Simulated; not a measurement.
What PBEsol and HSE06 cost for Sr13Pb3Se16

The system is a periodic cell of composition Sr13Pb3Se16. A run at the HSE06 level (64 atoms, 1×1×1 k mesh) finished in 56 s, on one NVIDIA GB300 GPU and 8 threads of an Arm Neoverse V2. Every run below took under a minute.

Cell: 64 atoms, space group P1, edges of 12.368 Å, angles of 90°, 29.56 Å³ per atom. Single point with forces, populations and analysis of states, computed with an electronic-structure code. Settings: plane waves to 420 eV with PAW; a 1×1×1 k mesh; no spin polarisation. HSE06 took 56 s on one NVIDIA GB300 GPU and 8 threads of an Arm Neoverse V2. Result: gap 3.28 eV, largest force 0.084 eV/Å.

Starting cell: 64 atoms, space group P1, edges of 12.354 Å, angles of 90°, 29.46 Å³ per atom. Relaxation of the atoms and part of the cell, run with an electronic-structure code. Further output: populations. Settings: plane waves to 420 eV with PAW; a 1×1×1 shifted k mesh; no spin polarisation; symmetry off. PBEsol took 9.9 s on one NVIDIA GB300 GPU and 8 threads of an Arm Neoverse V2. Result: relaxed volume 29.56 Å³/atom, gap 2.69 eV.

The HSE06 run was launched with:
    dft run in.yaml --threads 8 --pin off --max-ram 118750MiB --runs-dir r --events-out ev --progress --plain --backend cuda --devices 0,

Times are wall-clock times, each measured once on a host shared with other jobs, which makes it rough. Other jobs may have used the GPU too. The times of the program are those of a development build of December 2026. Gaps are read on the k mesh, which can miss the band edges. The results hold for the settings shown, and need not be converged.
